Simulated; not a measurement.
# AlSiH6Cl: results and run times by method

AlSiH6Cl has 9 atoms, and is taken here as neutral and with spin multiplicity 1. A geometry optimisation at the PBE0-D4/cc-pVDZ level (84 basis functions) needed 29 s, on 2 threads of an Arm Neoverse V1. Every run below took under a minute.

Neighbour distances at the start: Al–Si 2.36 Å, Cl–H 1.34 Å, Si–H 1.50 to 1.52 Å, Al–H 1.59 to 1.60 Å. No bond of normal length joins AlSiH5 and HCl, which come within 1.70 Å. Geometry optimisation, run with an electronic-structure code. Settings: cc-pVDZ (84 functions). PBE0-D4 took 29 s on 2 threads of an Arm Neoverse V1. Result: energy −995.31430 hartree, dipole 1.36 D.

Neighbour distances at the start: Al–Si 2.36 Å, Cl–H 1.35 Å, Si–H 1.51 to 1.54 Å, Al–H 1.60 Å. No bond of normal length joins AlSiH5 and HCl, which come within 1.65 Å. Geometry optimisation, computed with an electronic-structure code. Settings: cc-pVDZ (84 functions). PBE-D4 took 8.9 s on 2 threads of an AMD EPYC 9R45 (Zen 5). Result: energy −995.21487 hartree, dipole 1.21 D.

The PBE0-D4 run was launched with `dft run input.yaml --threads 2 --pin off --max-ram 3072MiB --backend cpu --events-out ev --progress --plain --runs-dir out`.

Times are wall-clock times, each measured once on a shared host, where other jobs can slow it. The program was a development build of December 2026, and later builds may differ in speed. Unless noted, its times include a search for a lower state from other starts. The results hold for the settings shown, and need not be converged.
